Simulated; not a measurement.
# What PBE and CCSD(T) cost for Cs2I

Cs2I has 3 atoms, and is taken here with a charge of −1 and with spin multiplicity 1. A run at the CCSD(T)/def2-TZVPD level (123 basis functions) finished in 11 s, on 4 threads of an Intel Xeon Platinum 8259CL (Cascade Lake), building on an earlier run. Every run below took under a minute.

Neighbour distances: Cs–Cs 4.82 Å, Cs–I 3.56 Å. Single points, run with an electronic-structure code. Settings: def2-TZVPD (123 functions); core potential. Each one ran with 4 threads of an Intel Xeon Platinum 8259CL (Cascade Lake).

| Method | Energy (hartree) | Correlation energy (hartree) | HOMO–LUMO gap (eV) | Wall time | Notes |
| --- | --- | --- | --- | --- | --- |
| PBE-D4 | −338.14138 | – | 0.34 | 1.4 s | no search from other starts; started from an earlier run |
| r²SCAN-D4 | −338.27097 | – | 0.34 | 3.1 s | no search from other starts; started from an earlier run |
| PBE0-D4 | −338.15182 | – | 0.81 | 4.2 s |  |
| CCSD(T) | −337.22308 | −0.73844 | – | 11 s | 4 frozen orbitals; no search from other starts; started from an earlier run |

No ratio to PBE-D4 is drawn for r²SCAN-D4, PBE0-D4 or CCSD(T), because of different settings or a start from an earlier run. The highest filled level lies above zero in at least one run, where the extra charge is then held only by the finite basis.

The CCSD(T) run was launched with `dft run in.yaml --threads 4 --pin off --events-out ev --progress --plain --max-ram 3916MiB`.

Each time is the wall time of a single run on a host shared with other jobs, which makes it rough. The times of the program are those of a development build of December 2026. Unless noted, its times include a search for a lower state from other starts. The results hold for the settings shown, and need not be converged.
